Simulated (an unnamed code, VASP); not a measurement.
# Timings for Rb3ScI6: r²SCAN

The system is a crystal of composition Rb3ScI6. A relaxation of cell and atoms at the r²SCAN+rVV10 level (10 atoms, 4×4×4 k mesh) took 6.5 min in the unnamed code, on 4 threads of an Intel Xeon at 2.5 GHz (Skylake/Cascade Lake).

Starting cell: 10 atoms, space group I4/mmm, edges of 9.125 Å, angles of 118.4°, 118.4° and 92.7°, 54.92 Å³ per atom. Relaxation of cell and atoms, computed with the unnamed code. Settings: plane waves to 500 eV with PAW; a 4×4×4 k mesh; no spin polarisation. r²SCAN+rVV10 took 6.5 min on 4 threads of an Intel Xeon at 2.5 GHz (Skylake/Cascade Lake). Result: relaxed volume 55.65 Å³/atom, gap 2.75 eV.

The cell is the same as at the start above. Single point with forces, stress and fields on a grid, run with VASP 6.6.1. Settings: plane waves to 500 eV with PAW (I, Rb_sv, Sc_sv); a 4×4×4 k mesh; no spin polarisation. PBEsol result: gap 2.37 eV, pressure 0.0 GPa, largest force 0.015 eV/Å.

The r²SCAN+rVV10 run was launched with `dft run input.yaml --threads 4 --pin off --max-ram 4608MiB --backend cpu --events-out ev --progress --plain --runs-dir out`.

Each time is the wall time of a single run on a host shared with other jobs, which makes it rough. The times of the unnamed code are those of a development build of December 2026. Gaps are read on the k mesh, which can miss the band edges. The results hold for the settings shown, and need not be converged.
